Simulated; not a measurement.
# How long does r²SCAN take for Cu2GeCl4?

The system is a periodic cell of composition Cu2GeCl4. A run at the r²SCAN level (7 atoms, 12×12×4 k mesh) finished in 4.4 min, on 1 thread of an Arm Neoverse N1. Every run below took under five minutes.

Cell: 7 atoms, edges of 3.901, 3.901 and 13.825 Å, angles of 90°, 90° and 120°, 26.02 Å³ per atom. Single points with forces and stress, computed with an electronic-structure code. Settings: no spin polarisation. Each run used 1 thread of an Arm Neoverse N1.
- PBE (plane waves to 420 eV with PAW; 6×6×1 mesh): 14 s; gap 0.42 eV, pressure 0.0 GPa, largest force 0.003 eV/Å
- r²SCAN (plane waves to 500 eV with PAW; 12×12×4 mesh): 4.4 min; gap 0.56 eV, pressure −1.3 GPa, largest force 0.075 eV/Å

No ratio is drawn from the two times, since the runs differ in settings.

The r²SCAN run was launched with `dft run input.yaml --threads 1 --pin off --max-ram 2560MiB --backend cpu --events-out ev --progress --plain --runs-dir out`.

Times are wall-clock times, each measured once on a host shared with other jobs, which makes it rough. The program was a development build of December 2026, and later builds may differ in speed. Gaps are read on the k mesh, which can miss the band edges. The results hold for the settings shown, and need not be converged.
